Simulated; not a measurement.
# C3H8GaNSi at 2 levels of theory: results, times and hardware

C3H8GaNSi (SMILES [CH3][Ga]([SiH3])[CH2]C#N) has 14 atoms, and is taken here as neutral and with spin multiplicity 1. A run at the CCSD(T)/def2-SVP level (146 basis functions) needed 2.3 min, on 2 threads of an AMD EPYC (Zen 3). Every run below took under five minutes.

Neighbour distances include: Ga–Si 2.43 Å, Ga–C 1.98 to 2.04 Å, C–N 1.16 Å, C–C 1.45 Å. Single points, run with an electronic-structure code. Hardware for each run: 2 threads of an AMD EPYC (Zen 3).
- MP2 (def2-TZVPP, 326 functions; 18 frozen orbitals): 57 s; energy −2386.00428 hartree, correlation energy −1.04202 hartree
- CCSD(T) (def2-SVP, 146 functions; 18 frozen orbitals): 2.3 min; energy −2385.37511 hartree, correlation energy −0.95941 hartree

No cost ratio is given, since the runs differ in settings.

The CCSD(T)/def2-SVP run was launched with `dft run input.yaml --threads 2 --pin off --max-ram 5220MiB --events-out events.jsonl --progress --plain --runs-dir runs`.

Each time is the wall time of a single run on a host shared with other jobs, which makes it rough. The program was a development build of December 2026, and later builds may differ in speed. Unless noted, its times include a search for a lower state from other starts. The results hold for the settings shown, and need not be converged.
